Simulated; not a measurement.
# The cost of calculations on RuBr3

RuBr3 has 4 atoms, and is taken here as neutral and with spin multiplicity 4, which need not be its ground state. A run at the CCSD(T)/def2-SVP level (127 basis functions) finished in 2.0 min, on 4 threads of an Arm Neoverse V1, building on an earlier run. Every run below took under five minutes.

Neighbour distances: Ru–Br 2.32 to 2.36 Å. Single points, computed with an electronic-structure code. Settings: unrestricted; no search from other starts. Each run used 4 threads of an Arm Neoverse V1.

| Method | Basis | Energy (hartree) | Correlation energy (hartree) | Wall time | Notes |
| --- | --- | --- | --- | --- | --- |
| PBE-D4 | def2-TZVP (184 functions) | −7816.35377 | – | 11 s | core potential; started from an earlier run |
| r²SCAN-D4 | def2-TZVP (184 functions) | −7817.47994 | – | 30 s | core potential; started from an earlier run |
| HF | STO-3G (81 functions) | −12031.94409 | – | 2.6 s |  |
| B3LYP-D4 | def2-TZVP (184 functions) | −7817.59347 | – | 16 s | core potential; started from an earlier run |
| PBE0-D4 | def2-TZVP (184 functions) | −7816.56701 | – | 16 s | core potential; started from an earlier run |
| ωB97M-V | def2-TZVP (184 functions) | −7816.93575 | – | 52 s | core potential; started from an earlier run |
| MP2 | def2-TZVP (184 functions) | −7812.72838 | −1.24571 | 20 s | 27 frozen orbitals; core potential; started from an earlier run |
| CCSD(T) | def2-SVP (127 functions) | −7811.56301 | −1.05434 | 2.0 min | 27 frozen orbitals; core potential; started from an earlier run |

No ratio to PBE-D4/def2-TZVP is drawn for the higher levels, because of different settings or a start from an earlier run. ⟨S²⟩ of the unrestricted determinant reaches 4.02, against 3.75 for a pure spin state.

The CCSD(T)/def2-SVP run was launched with `dft run in.yaml --threads 4 --pin off --events-out ev --progress --plain --max-ram 4787MiB`.

Times are wall-clock times, each measured once on a host shared with other jobs, which makes it rough. The times of the program are those of a development build of December 2026. Results belong to these settings; their convergence is not shown here.
